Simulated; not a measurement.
# CAlBCl: results and run times by method

CAlBCl (SMILES Cl[B-]1=[C+][Al+]1) has 4 atoms, and is taken here with a charge of +1 and with spin multiplicity 1. A run at the CCSD(T)/def2-TZVPP level (146 basis functions) took 48 s, on 1 thread of an Arm Neoverse V2. Every run below took under a minute.

Neighbour distances: B–Cl 1.66 Å, Al–C 1.79 Å, Al–B 2.48 Å, B–C 1.44 Å. Single points, computed with an electronic-structure code. Hardware for each run: 1 thread of an Arm Neoverse V2.

| Method | Basis | Energy (hartree) | Correlation energy (hartree) | HOMO–LUMO gap (eV) | Wall time | Notes |
| --- | --- | --- | --- | --- | --- | --- |
| PBE0 | def2-TZVPD (163 functions) | −764.87489 | – | 2.03 | 5.7 s | also forces |
| CCSD(T) | def2-TZVPP (146 functions) | −764.15185 | −0.53381 | – | 48 s | 12 frozen orbitals |

No cost ratio is given, since the runs differ in settings.

The CCSD(T)/def2-TZVPP run was launched with `dft run input.yaml --threads 1 --pin off --max-ram 2610MiB --events-out events.jsonl --progress --plain --runs-dir runs`.

Times are wall-clock times, each measured once on a host shared with other jobs, which makes it rough. The times of the program are those of a development build of December 2026. Unless noted, its times include a search for a lower state from other starts. The results hold for the settings shown, and need not be converged.
